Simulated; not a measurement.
# CH6N2O at 2 levels of theory: results, times and hardware

CH6N2O (SMILES NCON) has 10 atoms, and is taken here as neutral and with spin multiplicity 1. A run at the r²SCAN-D4/def2-SVP level (86 basis functions) needed 0.56 s, on 2 threads of an Intel Xeon 6975P-C (Granite Rapids). Every run below took under ten seconds.

Neighbour distances include: N–O 1.44 Å, C–O 1.42 Å, C–N 1.43 Å, N–H 1.01 to 1.02 Å. Single points, computed with an electronic-structure code. Each one ran with 2 threads of an Intel Xeon 6975P-C (Granite Rapids).

| Method | Basis | Energy (hartree) | HOMO–LUMO gap (eV) | Wall time | Notes |
| --- | --- | --- | --- | --- | --- |
| r²SCAN-D4 | def2-SVP (86 functions) | −226.07858 | 7.05 | 0.56 s | no search from other starts |
| HF | STO-3G (26 functions) | −222.16292 | – | 0.08 s |  |

No cost ratio is given, since the runs differ in settings.

The r²SCAN-D4/def2-SVP run was launched with `dft run input.yaml --threads 2 --pin off --max-ram 4350MiB --events-out events.jsonl --progress --plain --runs-dir runs`.

Each time is the wall time of a single run on a shared host, where other jobs can slow it. The times of the program are those of a development build of December 2026. Unless noted, its times include a search for a lower state from other starts. Results belong to these settings; their convergence is not shown here.
